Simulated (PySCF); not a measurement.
# How long does B3LYP take for C12H12N2Se?

C12H12N2Se (SMILES Nc1ccc([Se]c2ccc(N)cc2)cc1) has 27 atoms, and is taken here as neutral and with spin multiplicity 1. An NMR calculation at the B3LYP/pcSseg-1 level (339 basis functions) took 4.0 min in PySCF, on 1 thread of an Intel Xeon Platinum 8375C (Ice Lake).

Neighbour distances include: C–Se 1.92 to 1.93 Å, C–N 1.38 Å, C–C 1.38 to 1.40 Å, N–H 1.01 Å. NMR calculations, run with PySCF 2.14.0 (with in-house routines). Settings: pcSseg-1 (339 functions); density fitting. Each run used 1 thread of an Intel Xeon Platinum 8375C (Ice Lake).

| Method | Mean C shielding (ppm) | Mean H shielding (ppm) | HOMO–LUMO gap (eV) | Wall time |
| --- | --- | --- | --- | --- |
| PBE | 52.3 | 25.93 | 2.97 | 5.3 min |
| B3LYP | 48.1 | 26.10 | 4.41 | 4.0 min |
| PBE0 | 54.1 | 25.87 | 4.78 | 5.3 min |

No ratio to PBE is drawn for B3LYP or PBE0, because of possibly different loads on the hosts. A busy host probably lengthened the runs of PBE, B3LYP and PBE0.

Times are wall-clock times, each measured once on a shared host, where other jobs can slow it. Results belong to these settings; their convergence is not shown here.
